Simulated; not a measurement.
# How long does r²SCAN take for Si3H4O?

Si3H4O (SMILES [SiH][O+]=[Si][SiH3]) has 8 atoms, and is taken here with a charge of +1 and with spin multiplicity 2. A run at the r²SCAN-D4/def2-SVP level (88 basis functions) took 3.6 s, on 2 threads of an Intel Xeon Platinum 8259CL (Cascade Lake). Every run below took under ten seconds.

Neighbour distances: Si–Si 2.39 Å, Si–O 1.59 to 1.68 Å, Si–H 1.46 to 1.48 Å. Single points, computed with an electronic-structure code. Settings: unrestricted. Each one ran with 2 threads of an Intel Xeon Platinum 8259CL (Cascade Lake).

| Method | Basis | Energy (hartree) | Wall time | Notes |
| --- | --- | --- | --- | --- |
| r²SCAN-D4 | def2-SVP (88 functions) | −945.32751 | 3.6 s | no search from other starts |
| HF | STO-3G (36 functions) | −932.79340 | 1.3 s |  |

No cost ratio is given, since the runs differ in settings.

The r²SCAN-D4/def2-SVP run was launched with `dft run input.yaml --threads 2 --pin off --max-ram 4350MiB --events-out events.jsonl --progress --plain --runs-dir runs`.

Times are wall-clock times, each measured once on a shared host, where other jobs can slow it. The times of the program are those of a development build of December 2026. Unless noted, its times include a search for a lower state from other starts. Results belong to these settings; their convergence is not shown here.
